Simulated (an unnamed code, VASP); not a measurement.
# PbCl2 at 8 levels of theory: results, times and hardware

The system is a crystal of composition PbCl2. A run at the G₀W₀@PBE level (3 atoms, 6×6×6 k mesh) took 6.4 min in the unnamed code, on one NVIDIA H100 GPU and 2 threads of an AMD EPYC 7R13 (Zen 3).

Cell: 3 atoms, space group R3m, edges of 6.634 Å, angles of 36°, 30.12 Å³ per atom. Single points, computed with the unnamed code. Settings: no spin polarisation.

| Method | Basis | k mesh | Gap (eV) | Pressure (GPa) | Largest force (eV/Å) | Wall time | Hardware | Notes |
| --- | --- | --- | --- | --- | --- | --- | --- | --- |
| PBE | PAW, 420 eV | 8×8×8 | 3.23 | 1.8 | 0.035 | 5.5 s | 2 threads, Arm Neoverse V2 | also forces, stress and bands on a path |
| r²SCAN | PAW, 500 eV | 6×6×6 | 3.56 | 0.8 | 0.013 | 6.5 s | 4 threads, Arm Neoverse N1 | also forces and stress |
| HSE06 | PAW, 420 eV | 4×4×4 | 4.10 | 1.1 | 0.120 | 35 s | 4 threads, Arm Neoverse N1 | also forces, stress and fields on a grid |
| G₀W₀@HSE06 | PAW, 420 eV | 6×6×6 | 5.09 | – | – | 4.0 min | 1 × NVIDIA H100 + 2 threads, AMD EPYC 7R13 (Zen 3) | 495 empty bands; screening to 180 eV; contour deformation |
| G₀W₀@PBE | PAW, 420 eV | 6×6×6 | 4.70 | – | – | 6.4 min | 1 × NVIDIA H100 + 2 threads, AMD EPYC 7R13 (Zen 3) | 961 empty bands; screening to 260 eV; contour deformation |
| G₀W₀@PBE0 | PAW, 420 eV | 6×6×6 | 5.30 | – | – | 3.2 min | 1 × NVIDIA H100 + 2 threads, AMD EPYC 7R13 (Zen 3) | 495 empty bands; screening to 180 eV; contour deformation |

No ratio to PBE is drawn for the higher levels, since the runs differ in hardware and settings. The 5.09 eV of G₀W₀@HSE06 is a quasiparticle gap; its starting point has 4.13 eV.

The cell is the same as above. Single points, run with VASP 6.6.1. Settings: no spin polarisation.

| Method | Basis | k mesh | Gap (eV) | Pressure (GPa) | Largest force (eV/Å) | Hardware | Notes |
| --- | --- | --- | --- | --- | --- | --- | --- |
| PBE | PAW (Cl, Pb_d), 520 eV | 6×6×6 | 3.26 | 1.7 | 0.034 | 1 MPI rank, Intel Xeon Platinum 8488C (Sapphire Rapids) | also forces, stress and fields on a grid |
| r²SCAN | PAW (Cl, Pb_d), 520 eV | 6×6×6 | 3.56 | 0.7 | 0.007 | 1 MPI rank, Intel Xeon Platinum 8488C (Sapphire Rapids) | also forces and stress |
| HSE06 | PAW (Cl, Pb_d), 400 eV | 4×4×4 | 4.10 | 1.0 | 0.118 | 1 MPI rank, Intel Xeon Platinum 8375C (Ice Lake) | also forces and stress |
| G₀W₀@LDA | PAW (Cl_GW, Pb_d_GW), 500 eV | 4×4×4 | 4.22 | – | – | 1 MPI rank, Intel Xeon Platinum 8559C (Emerald Rapids) | 251 bands; screening to 60 eV; PRECFOCK = Fast |

The gap is 0.30 eV wider with r²SCAN than with PBE. The 4.22 eV of G₀W₀@LDA is a quasiparticle gap; its starting point has 3.03 eV.

Starting cell: 3 atoms, space group R3m, edges of 6.938 Å, angles of 34.3°, 31.55 Å³ per atom. Relaxation of cell and atoms, computed with the unnamed code. Further output: fields on a grid. Settings: plane waves to 500 eV with PAW; a 6×6×6 k mesh; no spin polarisation. r²SCAN+rVV10 took 62 s on 2 threads of an AMD EPYC 7R13 (Zen 3). Result: relaxed volume 30.11 Å³/atom, gap 3.50 eV.

The r²SCAN+rVV10 run was launched with `dft run input.yaml --threads 2 --pin off --max-ram 20275MiB --backend cpu --events-out ev --progress --plain --runs-dir out`.

Times are wall-clock times, each measured once on a host shared with other jobs, which makes it rough. Other jobs may have used the GPU too. The unnamed code was a development build of December 2026, and later builds may differ in speed. Gaps are read on the k mesh, which can miss the band edges. Results belong to these settings; their convergence is not shown here.
